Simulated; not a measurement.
# What PBE and CCSD(T) cost for MgSiNH6Cl

MgSiNH6Cl has 10 atoms, and is taken here as neutral and with spin multiplicity 1. A run at the CCSD(T)/def2-TZVPP level (231 basis functions) finished in 2.1 min, on 4 threads of an Arm Neoverse V1. Every run below took under five minutes.

Neighbour distances include: Mg–Cl 2.20 Å, Mg–N 1.88 Å, Si–H 1.48 to 1.51 Å, Mg–H 2.12 Å. The geometry need not be a minimum. Single points, run with an electronic-structure code. Hardware for each run: 4 threads of an Arm Neoverse V1.

| Method | Basis | Energy (hartree) | Correlation energy (hartree) | HOMO–LUMO gap (eV) | Wall time | Notes |
| --- | --- | --- | --- | --- | --- | --- |
| LDA | def2-TZVPP (231 functions) | −1004.15292 | – | – | 1.1 s |  |
| PBE-D4 | def2-TZVPP (231 functions) | −1007.72116 | – | – | 1.9 s |  |
| B97M-V | def2-TZVPP (231 functions) | −1008.01533 | – | – | 8.5 s |  |
| r²SCAN-D4 | def2-TZVPP (231 functions) | −1008.14684 | – | – | 4.1 s |  |
| HF | STO-3G (38 functions) | −994.63590 | – | – | 0.10 s |  |
| B3LYP-D4 | def2-TZVPP (231 functions) | −1008.34128 | – | – | 2.5 s |  |
| PBE0-D4 | def2-TZVPP (231 functions) | −1007.81487 | – | 5.56 | 2.7 s |  |
| ωB97M-V | def2-TZVPP (231 functions) | −1008.16858 | – | – | 9.0 s |  |
| B2PLYP | def2-TZVPP (231 functions) | −1007.89892 | – | – | 4.9 s | 12 frozen orbitals |
| MP2 | def2-QZVPP (440 functions) | −1007.00018 | −0.84375 | – | 16 s | 12 frozen orbitals |
| RPA@PBE | def2-TZVPP (231 functions) | −1007.35160 | −1.27691 | – | 6.0 s | 12 frozen orbitals |
| CCSD(T) | def2-TZVPP (231 functions) | −1006.95971 | −0.83795 | – | 2.1 min | 12 frozen orbitals |

At the same numerical settings on the same kind of machine, B2PLYP/def2-TZVPP took about 2.6 times as long as PBE-D4/def2-TZVPP, RPA@PBE/def2-TZVPP about 3.2 times and CCSD(T)/def2-TZVPP about 66 times. No ratio to PBE-D4/def2-TZVPP is drawn for MP2/def2-QZVPP, since the runs differ in settings.

The CCSD(T)/def2-TZVPP run was launched with `dft run in.yaml --threads 4 --pin off --events-out ev --progress --plain --max-ram 9574MiB`.

Each time is the wall time of a single run on a shared host, where other jobs can slow it. The program was a development build of December 2026, and later builds may differ in speed. Unless noted, its times include a search for a lower state from other starts. The results hold for the settings shown, and need not be converged.
